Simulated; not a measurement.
# Timings for GaSi2H7O2: r²SCAN and PBE0

GaSi2H7O2 (SMILES [SiH3]O[SiH2][O][GaH2]) has 12 atoms, and is taken here as neutral and with spin multiplicity 3, which need not be its ground state. A run at the PBE0/def2-SVPD level (188 basis functions) finished in 29 s, on 2 threads of an Arm Neoverse V2.

Neighbour distances: Ga–O 1.81 Å, Si–O 1.63 to 1.68 Å, Ga–H 1.56 Å, Si–H 1.49 to 1.53 Å. Single point, computed with an electronic-structure code. Settings: def2-SVPD (188 functions); unrestricted. PBE0 took 29 s on 2 threads of an Arm Neoverse V2. Result: energy −2657.22689 hartree.

Another geometry was used too. Neighbour distances: Ga–O 1.75 Å, Si–O 1.61 to 1.64 Å, Ga–H 1.55 Å, Si–H 1.46 to 1.51 Å. Single point, computed with an electronic-structure code. Settings: def2-SVP (131 functions); unrestricted; no search from other starts. r²SCAN-D4 took 8.1 s on 2 threads of an Arm Neoverse V2. Result: energy −2657.76165 hartree.

The PBE0/def2-SVPD run was launched with `dft run input.yaml --threads 2 --pin off --max-ram 6090MiB --events-out events.jsonl --progress --plain --runs-dir runs`.

Times are wall-clock times, each measured once on a host shared with other jobs, which makes it rough. The program was a development build of December 2026, and later builds may differ in speed. Unless noted, its times include a search for a lower state from other starts. Results belong to these settings; their convergence is not shown here.
